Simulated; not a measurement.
# The cost of calculations on C2H8CaSi

C2H8CaSi has 12 atoms, and is taken here as neutral and with spin multiplicity 3, which need not be its ground state. A run at the PBE0/def2-TZVPD level (225 basis functions) took 24 s, on 2 threads of an Arm Neoverse V2. Every run below took under a minute.

Neighbour distances include: Ca–Si 3.06 Å, Ca–C 2.42 Å, Si–C 1.84 to 1.89 Å, Ca–H 2.04 to 2.45 Å. Single point, computed with an electronic-structure code. Settings: def2-TZVPD (225 functions); unrestricted. PBE0 took 24 s on 2 threads of an Arm Neoverse V2. Result: energy −1047.60516 hartree.

Another geometry was used too. Neighbour distances include: Ca–Si 3.05 Å, Ca–C 2.43 Å, Si–C 1.83 to 1.88 Å, Ca–H 2.03 to 2.41 Å. Single point, computed with an electronic-structure code. Settings: def2-SVP (110 functions); unrestricted; no search from other starts. r²SCAN-D4 took 6.3 s on 2 threads of an Arm Neoverse V2. Result: energy −1047.62597 hartree.

The PBE0/def2-TZVPD run was launched with `dft run input.yaml --threads 2 --pin off --max-ram 4350MiB --events-out events.jsonl --progress --plain --runs-dir runs`.

Each time is the wall time of a single run on a shared host, where other jobs can slow it. The times of the program are those of a development build of December 2026. Unless noted, its times include a search for a lower state from other starts. The results hold for the settings shown, and need not be converged.
